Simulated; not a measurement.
How long does CCSDT(Q) take for CH5B?

CH5B has 7 atoms, and is taken here as neutral and with spin multiplicity 3, which need not be its ground state. A run at the CCSDT(Q)/cc-pVDZ level (53 basis functions) needed 72 s, on 1 thread of an Arm Neoverse V2.

Neighbour distances: C–H 1.08 Å, B–H 1.19 Å. No bond of normal length joins BH2, H and CH2, which come within 1.38 Å. The geometry need not be a minimum. Single points, computed with an electronic-structure code. Each run used 1 thread of an Arm Neoverse V2.

Method          Basis                   Energy (hartree)  Correlation energy (hartree)  Dipole (D)  Wall time  Notes
PBE             cc-pVDZ (53 functions)  −65.62391         –                             –           3.5 s      unrestricted
r²SCAN          cc-pVDZ (53 functions)  −65.69505         –                             0.23        4.8 s      unrestricted; also forces
HF              cc-pVDZ (53 functions)  −65.27409         –                             –           0.39 s     unrestricted
B3LYP           cc-pVDZ (53 functions)  −65.74930         –                             –           1.2 s      unrestricted
CAM-B3LYP       cc-pVDZ (53 functions)  −65.68712         –                             –           1.3 s      unrestricted
r²SCANh         cc-pVDZ (53 functions)  −65.69394         –                             –           2.4 s      unrestricted
B2PLYP          cc-pVDZ (53 functions)  −65.64809         –                             –           1.5 s      2 frozen orbitals; unrestricted
MP2             cc-pVDZ (53 functions)  −65.47775         −0.21938                      –           1.1 s      2 frozen orbitals; restricted open-shell; also forces
RPA@PBE         cc-pVDZ (53 functions)  −65.67243         −0.41432                      –           5.0 s      2 frozen orbitals; unrestricted
SC-NEVPT2(4,4)  cc-pVDZ (53 functions)  −65.47782         –                             –           0.99 s     frozen core; restricted open-shell
BCCD            cc-pVDZ (53 functions)  −65.51989         −0.24580                      –           2.4 s      2 frozen orbitals; unrestricted
CCSD(T)         cc-pVDZ (53 functions)  −65.52517         −0.25108                      –           7.5 s      2 frozen orbitals; unrestricted; also forces
CCSDT           6-31G (28 functions)    −65.40324         −0.15876                      –           50 s       no frozen orbitals; unrestricted; also forces
CCSDT(Q)        cc-pVDZ (53 functions)  −65.52644         −0.25236                      –           72 s       2 frozen orbitals; unrestricted

No ratio to PBE/cc-pVDZ is drawn for the higher levels, because of different settings or searches for a lower state. CCSDT(Q)/cc-pVDZ lies 1.27 millihartree below CCSD(T)/cc-pVDZ.

The CCSDT(Q)/cc-pVDZ run was launched with:
    dft run in.yaml --threads 1 --pin off --events-out ev --progress --plain --max-ram 2393MiB

Each time is the wall time of a single run on a shared host, where other jobs can slow it. The program was a development build of December 2026, and later builds may differ in speed. Unless noted, its times include a search for a lower state from other starts. Results belong to these settings; their convergence is not shown here.
